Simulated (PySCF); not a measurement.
How long does PBE0 take for C4H12GaNSi?

C4H12GaNSi (SMILES [SiH3][NH][Ga]1[CH2]CC[CH2]1) has 19 atoms, and is taken here as neutral and with spin multiplicity 1. An NMR calculation at the PBE0/pcSseg-1 level (210 basis functions) finished in 40 s in PySCF, on 1 thread of an Arm Neoverse V2.

Neighbour distances include: Ga–N 1.83 Å, Ga–C 1.98 Å, Si–N 1.74 Å, C–C 1.54 Å. NMR calculations, run with PySCF 2.14.0 (with in-house routines). Settings: pcSseg-1 (210 functions); density fitting. Each one ran with 1 thread of an Arm Neoverse V2.

Method  Mean C shielding (ppm)  Mean H shielding (ppm)  HOMO–LUMO gap (eV)  Wall time  Notes
PBE     159.2                   29.05                   4.70                40 s
PBE0    165.8                   29.27                   6.67                40 s       also field gradients and fields on a grid

No ratio is drawn from the two times, since the runs differ in settings.

Times are wall-clock times, each measured once on a host shared with other jobs, which makes it rough. Results belong to these settings; their convergence is not shown here.
